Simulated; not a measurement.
# The cost of calculations on CH5OSi

CH5OSi has 8 atoms, and is taken here with a charge of +1 and with spin multiplicity 1. A run at the CCSD(T)/def2-TZVPP level (174 basis functions) finished in 16 s, on 2 threads of an Intel Xeon Platinum 8488C (Sapphire Rapids). Every run below took under a minute.

Neighbour distances include: Si–O 1.81 Å, Si–C 1.67 Å, Si–H 1.46 Å, O–H 0.97 Å. Single points, computed with an electronic-structure code. Settings: def2-TZVPP (174 functions). Each one ran with 2 threads of an Intel Xeon Platinum 8488C (Sapphire Rapids).

| Method | Energy (hartree) | Correlation energy (hartree) | HOMO–LUMO gap (eV) | Wall time | Notes |
| --- | --- | --- | --- | --- | --- |
| PBE-D4 | −405.27728 | – | – | 1.1 s |  |
| r²SCAN-D4 | −405.47133 | – | – | 1.7 s |  |
| B3LYP-D4 | −405.59280 | – | – | 1.4 s |  |
| PBE0-D4 | −405.30866 | – | 5.59 | 1.4 s |  |
| ωB97M-V | −405.48951 | – | – | 3.9 s |  |
| CCSD(T) | −404.89862 | −0.57400 | – | 16 s | 7 frozen orbitals |

With matching settings and hardware, r²SCAN-D4 took about 1.6 times as long as PBE-D4, ωB97M-V about 3.7 times and CCSD(T) about 15 times.

The CCSD(T) run was launched with `dft run in.yaml --threads 2 --pin off --events-out ev --progress --plain --max-ram 4352MiB`.

Times are wall-clock times, each measured once on a shared host, where other jobs can slow it. The times of the program are those of a development build of December 2026. Unless noted, its times include a search for a lower state from other starts. Results belong to these settings; their convergence is not shown here.
